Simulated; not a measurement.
# What PBE0 and CCSD(T) cost for CH3AlFGe

CH3AlFGe (SMILES [F][AlH][CH2][Ge]) has 7 atoms, and is taken here as neutral and with spin multiplicity 2. A run at the CCSD(T)/def2-SVP level (93 basis functions) needed 29 s, on 2 threads of an Intel Xeon Platinum 8375C (Ice Lake). Every run below took under a minute.

Neighbour distances include: Ge–C 2.00 Å, Al–F 1.69 Å, Al–C 1.97 Å, Al–H 1.58 Å. Single points, run with an electronic-structure code. Settings: unrestricted. Hardware for each run: 2 threads of an Intel Xeon Platinum 8375C (Ice Lake).
- PBE0 (def2-TZVPD, 201 functions; also forces): 17 s; energy −2458.75806 hartree, dipole 2.42 D
- MP2 (def2-TZVPP, 194 functions; 16 frozen orbitals): 19 s; energy −2457.15632 hartree, correlation energy −0.71084 hartree
- CCSD(T) (def2-SVP, 93 functions; 16 frozen orbitals): 29 s; energy −2456.54682 hartree, correlation energy −0.62306 hartree

No ratio to PBE0/def2-TZVPD is drawn for MP2/def2-TZVPP or CCSD(T)/def2-SVP, since the runs differ in settings.

The CCSD(T)/def2-SVP run was launched with `dft run input.yaml --threads 2 --pin off --max-ram 4350MiB --events-out events.jsonl --progress --plain --runs-dir runs`.

Each time is the wall time of a single run on a host shared with other jobs, which makes it rough. The program was a development build of December 2026, and later builds may differ in speed. Unless noted, its times include a search for a lower state from other starts. The results hold for the settings shown, and need not be converged.
